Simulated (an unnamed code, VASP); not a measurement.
# In9Ga7As7P9: PBEsol and HSE06

The system is an interface cell of composition In9Ga7As7P9. A run at the HSE06 level (32 atoms, 4×4×1 k mesh) finished in 68 s in the unnamed code, on one NVIDIA H100 GPU and 4 threads of an AMD EPYC 7R13 (Zen 3).

Cell: 32 atoms, edges of 4.156, 4.156 and 45.503 Å, angles of 90°. Single point with forces, populations, fields on a grid and analysis of states, computed with the unnamed code. Settings: plane waves to 420 eV with PAW; a 4×4×1 k mesh; no spin polarisation. HSE06 took 68 s on one NVIDIA H100 GPU and 4 threads of an AMD EPYC 7R13 (Zen 3). Result: gap 1.10 eV, largest force 0.022 eV/Å.

The cell is the same as above. Single point with forces, stress and fields on a grid, run with VASP 6.6.1. Settings: plane waves to 400 eV with PAW (As, Ga_d, In_d, P); a 6×6×1 k mesh; no spin polarisation. PBEsol result: gap 0.27 eV, largest force 0.013 eV/Å.

The HSE06 run was launched with `dft run in.yaml --threads 4 --pin off --max-ram 42750MiB --runs-dir r --events-out ev --progress --plain --backend cuda --devices 0, --max-vram 37GiB`.

Times are wall-clock times, each measured once on a host shared with other jobs, which makes it rough. Other jobs may have used the GPU too. The unnamed code was a development build of December 2026, and later builds may differ in speed. Gaps lie between the cell's highest filled and lowest empty level on the k mesh. Results belong to these settings; their convergence is not shown here.
